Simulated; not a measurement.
Timings for Al16SiN15: PBE, HSE06 and more

The system is a supercell of composition Al16SiN15. A run at the HSE06 level (32 atoms, 1×1×1 shifted k mesh) needed 24 s, on 8 threads of an Intel Xeon Platinum 8488C (Sapphire Rapids), building on an earlier run. Every run below took under a minute.

Cell: 32 atoms, edges of 6.260, 6.260 and 10.035 Å, angles of 90°, 90° and 120°, 10.64 Å³ per atom. Single points with forces, computed with an electronic-structure code. Settings: a 1×1×1 shifted k mesh; spin-polarised; total moment held. Each one ran with 8 threads of an Intel Xeon Platinum 8488C (Sapphire Rapids).

Method  Basis                         Gap (eV)  Largest force (eV/Å)  Net moment (μB)  Wall time  Notes
PBE     PAW (an earlier set), 550 eV  0.58      0.010                 1.00             3.6 s
r²SCAN  PAW (an earlier set), 500 eV  0.99      0.135                 1.00             5.3 s
HSE06   PAW (an earlier set), 420 eV  1.61      0.145                 1.00             24 s       started from an earlier run; also populations, field gradients and analysis of states

No ratio to PBE is drawn for r²SCAN or HSE06, since the runs differ in settings. At one k point in this cell, the results of HSE06 may be off.

The HSE06 run was launched with:
    dft run input.yaml --threads 8 --pin off --max-ram 19783MiB --backend cpu --events-out ev --progress --plain --runs-dir out

Each time is the wall time of a single run on a shared host, where other jobs can slow it. The program was a development build of December 2026, and later builds may differ in speed. With spin, its times can include a search for a lower state. Gaps lie between the cell's highest filled and lowest empty level on the k mesh. The 1×1×1 mesh is coarse, and a denser one would cost more. Results belong to these settings; their convergence is not shown here.
